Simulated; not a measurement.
GePSeF: results and run times by method

GePSeF (SMILES [F][Ge]1=[P][Se]1) has 4 atoms, and is taken here as neutral and with spin multiplicity 1. A run at the CCSD(T)/def2-TZVP level (164 basis functions) took 93 s, on 2 threads of an Arm Neoverse V1. Every run below took under five minutes.

Neighbour distances: Ge–Se 2.60 Å, P–Se 2.11 Å, Ge–P 2.47 Å, Ge–F 1.77 Å. Single points, run with an electronic-structure code. Hardware for each run: 2 threads of an Arm Neoverse V1.

Method   Basis                       Energy (hartree)  Correlation energy (hartree)  HOMO–LUMO gap (eV)  Dipole (D)  Wall time  Notes
PBE0     def2-TZVPD (194 functions)  −4919.09620       –                             2.54                2.13        9.3 s      also forces
CCSD(T)  def2-TZVP (164 functions)   −4916.41675       −0.93586                      –                   –           93 s       24 frozen orbitals

No ratio is drawn from the two times, since the runs differ in settings.

Another geometry was used too. Neighbour distances: Ge–Se 2.62 Å, P–Se 2.12 Å, Ge–P 2.46 Å, Ge–F 1.84 Å. Single point, run with an electronic-structure code. Settings: def2-SVP (96 functions); no search from other starts. r²SCAN-D4 took 1.9 s on 2 threads of an Arm Neoverse V1. Result: energy −4918.98327 hartree.

The CCSD(T)/def2-TZVP run was launched with:
    dft run input.yaml --threads 2 --pin off --max-ram 4350MiB --events-out events.jsonl --progress --plain --runs-dir runs

Times are wall-clock times, each measured once on a shared host, where other jobs can slow it. The program was a development build of December 2026, and later builds may differ in speed. Unless noted, its times include a search for a lower state from other starts. The results hold for the settings shown, and need not be converged.
